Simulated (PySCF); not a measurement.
# What ωB97X and PBE0 cost for C5H10ClO2

C5H10ClO2 (SMILES CC([O-])OCCCCl) has 18 atoms, and is taken here with a charge of −1 and with spin multiplicity 1. An NMR calculation at the PBE0/pcSseg-1 level (193 basis functions) finished in 29 s in PySCF, on 1 thread of an Arm Neoverse V1. Every run below took under a minute.

Neighbour distances: C–Cl 1.83 Å, C–O 1.29 to 1.52 Å, C–C 1.50 to 1.54 Å, C–H 1.10 to 1.14 Å. NMR calculation, run with PySCF 2.14.0 (with in-house routines). Settings: pcSseg-1 (193 functions); density fitting. PBE0 took 29 s on 1 thread of an Arm Neoverse V1. Result: mean C shielding 122.7 ppm, mean H shielding 28.31 ppm, HOMO–LUMO gap 4.89 eV.

The geometry is the same as above. Single point, run with PySCF 2.14.0 (with in-house routines). Settings: ma-def2-SVP (198 functions); density fitting. ωB97X-D3(BJ) took 16 s on 1 thread of an Arm Neoverse V1. Result: energy −806.98515 hartree, HOMO–LUMO gap 8.14 eV.

Times are wall-clock times, each measured once on a shared host, where other jobs can slow it. Results belong to these settings; their convergence is not shown here.
